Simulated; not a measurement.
The cost of calculations on C2H2BO

C2H2BO has 6 atoms, and is taken here as neutral and with spin multiplicity 2. A run at the CCSD(T)/def2-TZVPP level (152 basis functions) took 10 s, on 2 threads of an AMD EPYC 9B45 (Zen 5). Every run below took under a minute.

Neighbour distances include: C–O 1.19 Å, C–C 1.38 Å, B–C 1.41 to 1.62 Å, C–H 1.08 Å. Single points, run with an electronic-structure code. Settings: def2-TZVPP (152 functions); unrestricted. Each run used 2 threads of an AMD EPYC 9B45 (Zen 5).

Method     Energy (hartree)  Correlation energy (hartree)  Wall time  Notes
PBE-D4     −177.25858        –                             0.85 s
r²SCAN-D4  −177.37315        –                             1.7 s
B3LYP-D4   −177.47897        –                             1.1 s
PBE0-D4    −177.26079        –                             1.2 s
ωB97M-V    −177.40240        –                             2.8 s
CCSD(T)    −177.08788        −0.66010                      10 s       4 frozen orbitals

No ratio to PBE-D4 is drawn for the higher levels, because of different settings or searches for a lower state.

The CCSD(T) run was launched with:
    dft run in.yaml --threads 2 --pin off --events-out ev --progress --plain --max-ram 4352MiB

Each time is the wall time of a single run on a shared host, where other jobs can slow it. The times of the program are those of a development build of December 2026. Unless noted, its times include a search for a lower state from other starts. The results hold for the settings shown, and need not be converged.
